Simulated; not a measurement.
# C3H7O3 at 12 levels of theory: results, times and hardware

C3H7O3 has 13 atoms, and is taken here as neutral and with spin multiplicity 2. A run at the CCSD(T)/def2-TZVPP level (284 basis functions) needed 14 s, on one NVIDIA H100 GPU and 2 threads of an AMD EPYC 7R13 (Zen 3). Every run below took under five minutes.

Neighbour distances: C–O 1.20 to 1.36 Å, C–C 1.51 Å, O–H 0.98 Å, C–H 1.09 to 1.11 Å. No bond of normal length joins C2H4O2 and CH3O, which come within 1.83 Å. The geometry need not be a minimum. Single points, run with an electronic-structure code. Settings: unrestricted.

| Method | Basis | Energy (hartree) | Correlation energy (hartree) | Wall time | Hardware | Notes |
| --- | --- | --- | --- | --- | --- | --- |
| LDA | def2-TZVPP (284 functions) | −341.56454 | – | 14 s | 2 threads, AMD EPYC 7R13 (Zen 3) |  |
| PBE-D4 | def2-TZVPP (284 functions) | −343.90346 | – | 19 s | 2 threads, AMD EPYC 7R13 (Zen 3) |  |
| B97M-V | def2-TZVPP (284 functions) | −344.22142 | – | 59 s | 2 threads, AMD EPYC 7R13 (Zen 3) |  |
| r²SCAN-D4 | def2-TZVPP (284 functions) | −344.11159 | – | 35 s | 2 threads, AMD EPYC 7R13 (Zen 3) |  |
| HF | STO-3G (37 functions) | −337.75872 | – | 1.3 s | 2 threads, AMD EPYC 7R13 (Zen 3) |  |
| B3LYP-D4 | def2-TZVPP (284 functions) | −344.30943 | – | 23 s | 2 threads, AMD EPYC 7R13 (Zen 3) |  |
| PBE0-D4 | def2-TZVPP (284 functions) | −343.91109 | – | 24 s | 2 threads, AMD EPYC 7R13 (Zen 3) |  |
| ωB97M-V | def2-TZVPP (284 functions) | −344.15894 | – | 90 s | 2 threads, AMD EPYC 7R13 (Zen 3) |  |
| PBE-QIDH | def2-TZVPP (284 functions) | −343.84994 | – | 53 s | 2 threads, AMD EPYC 7R13 (Zen 3) | 6 frozen orbitals |
| MP2 | def2-QZVPP (552 functions) | −343.65564 | −1.25903 | 6.0 s | 1 × NVIDIA H100 + 2 threads, AMD EPYC 7R13 (Zen 3) | 6 frozen orbitals |
| RPA@PBE | def2-TZVPP (284 functions) | −344.19394 | −1.91736 | 50 s | 2 threads, AMD EPYC 7R13 (Zen 3) | 6 frozen orbitals |
| CCSD(T) | def2-TZVPP (284 functions) | −343.64177 | −1.26100 | 14 s | 1 × NVIDIA H100 + 2 threads, AMD EPYC 7R13 (Zen 3) | 6 frozen orbitals |

No ratio to PBE-D4/def2-TZVPP is drawn for the higher levels, because of different hardware or settings or searches for a lower state.

Neighbour distances at the start: C–O 1.24 to 1.42 Å, C–C 1.48 Å, O–H 0.74 Å, C–H 1.09 to 1.10 Å. No bond of normal length joins CH4O and C2H3O2, which come within 1.51 Å. Geometry optimisation, run with an electronic-structure code. Settings: def2-TZVP (228 functions); unrestricted. PBE0-D4 took 59 s on one NVIDIA H100 GPU and 2 threads of an AMD EPYC 7R13 (Zen 3). Result: energy −343.90313 hartree, dipole 1.81 D.

The CCSD(T)/def2-TZVPP run was launched with `dft run in.yaml --threads 2 --pin off --events-out ev --progress --plain --max-ram 31744MiB --backend cuda --devices 0, --max-vram 18GiB`.

Each time is the wall time of a single run on a host shared with other jobs, which makes it rough. Other jobs may have used the GPU too. The program was a development build of December 2026, and later builds may differ in speed. Unless noted, its times include a search for a lower state from other starts. The results hold for the settings shown, and need not be converged.
